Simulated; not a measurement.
# ZnIn31O48 at 3 levels of theory: results, times and hardware

The system is a supercell of composition ZnIn31O48 with a charge of −1 per cell. A run at the HSE06 level (80 atoms, 1×1×1 k mesh) took 11 s, on one NVIDIA H100 GPU and 4 threads of an AMD EPYC 7R13 (Zen 3), building on an earlier run.

Cell: 80 atoms, edges of 10.289 Å, angles of 90°, 13.61 Å³ per atom. Single points with forces, run with an electronic-structure code. Settings: a 1×1×1 k mesh; no spin polarisation. Each run used one NVIDIA H100 GPU and 4 threads of an AMD EPYC 7R13 (Zen 3).
- PBE (plane waves to 420 eV with PAW (an earlier set); started from an earlier run): 4.1 s; gap 0.65 eV, largest force 0.012 eV/Å
- r²SCAN (plane waves to 500 eV with PAW (an earlier set)): 5.9 s; gap 1.13 eV, largest force 0.142 eV/Å
- HSE06 (plane waves to 420 eV with PAW (an earlier set); started from an earlier run; also populations and analysis of states): 11 s; gap 2.19 eV, largest force 0.326 eV/Å

No ratio to PBE is drawn for r²SCAN or HSE06, since the runs differ in settings. From PBE to HSE06 the gap goes from 0.65 to 2.19 eV.

Another structure of this composition, at the start: 80 atoms, edges of 10.161 Å, angles of 90°, 13.12 Å³ per atom. Relaxation of the atoms, run with an electronic-structure code. Further output: populations and analysis of states. Settings: plane waves to 420 eV with PAW; a 1×1×1 shifted k mesh; no spin polarisation; symmetry off. HSE06 took 32 s on one NVIDIA GB200 GPU and 8 threads of an Arm Neoverse V2. Result: gap 3.42 eV.

The HSE06 (relaxation) run was launched with `dft run in.yaml --threads 8 --pin off --max-ram 118750MiB --runs-dir r --events-out ev --progress --plain --backend cuda --devices 0, --max-vram 170GiB`.

Times are wall-clock times, each measured once on a shared host, where other jobs can slow it. Other jobs may have used the GPU too. The times of the program are those of a development build of December 2026. Gaps lie between the cell's highest filled and lowest empty level on the k mesh. Results belong to these settings; their convergence is not shown here.
